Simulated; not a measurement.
# The cost of calculations on AlSiNHF

AlSiNHF (SMILES N=[Si-][Al+][F]) has 5 atoms, and is taken here as neutral and with spin multiplicity 1. A run at the r²SCAN-D4/def2-SVP level (69 basis functions) needed 2.1 s, on 1 thread of an Intel Xeon Platinum 8175M (Skylake).

Neighbour distances: Al–Si 2.48 Å, Al–F 1.68 Å, Si–N 1.61 Å, N–H 1.00 Å. Single points, run with an electronic-structure code. Each one ran with 1 thread of an Intel Xeon Platinum 8175M (Skylake).

| Method | Basis | Energy (hartree) | HOMO–LUMO gap (eV) | Wall time | Notes |
| --- | --- | --- | --- | --- | --- |
| r²SCAN-D4 | def2-SVP (69 functions) | −686.68524 | 1.68 | 2.1 s | no search from other starts |
| HF | STO-3G (29 functions) | −676.84878 | – | 0.29 s |  |

No ratio is drawn from the two times, since the runs differ in settings.

The r²SCAN-D4/def2-SVP run was launched with `dft run input.yaml --threads 1 --pin off --max-ram 2610MiB --events-out events.jsonl --progress --plain --runs-dir runs`.

Each time is the wall time of a single run on a shared host, where other jobs can slow it. The program was a development build of December 2026, and later builds may differ in speed. Unless noted, its times include a search for a lower state from other starts. The results hold for the settings shown, and need not be converged.
